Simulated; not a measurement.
# How long does HSE06 take for GeSi11N15?

The system is a supercell of composition GeSi11N15 with a charge of +3 per cell. A run at the HSE06 level (27 atoms, 1×1×1 shifted k mesh) needed 8.7 s, on 8 threads of an Intel Xeon Platinum 8259CL (Cascade Lake).

Cell: 27 atoms, edges of 7.663, 7.663 and 5.852 Å, angles of 90°, 90° and 120°, 11.02 Å³ per atom. Single points with forces, run with an electronic-structure code. Settings: a 1×1×1 shifted k mesh; no spin polarisation. Each one ran with 8 threads of an Intel Xeon Platinum 8259CL (Cascade Lake).

| Method | Basis | Gap (eV) | Largest force (eV/Å) | Wall time |
| --- | --- | --- | --- | --- |
| LDA | PAW (an earlier set), 420 eV | 2.84 | 0.265 | 1.4 s |
| PBEsol | PAW (an earlier set), 420 eV | 2.91 | 0.135 | 1.3 s |
| r²SCAN | PAW (an earlier set), 500 eV | 3.31 | 0.279 | 2.4 s |
| HSE06 | PAW (an earlier set), 420 eV | 4.29 | 0.327 | 8.7 s |

On like hardware and at like settings, HSE06 took about 6.3 times as long as LDA. No ratio to LDA is drawn for r²SCAN, since the runs differ in settings. The gap is 1.45 eV wider with HSE06 than with LDA.

The HSE06 run was launched with `dft run input.yaml --threads 8 --pin off --max-ram 18841MiB --backend cpu --events-out ev --progress --plain --runs-dir out`.

Each time is the wall time of a single run on a shared host, where other jobs can slow it. The times of the program are those of a development build of December 2026. Gaps lie between the cell's highest filled and lowest empty level on the k mesh. The 1×1×1 mesh is coarse, and a denser one would cost more. The results hold for the settings shown, and need not be converged.
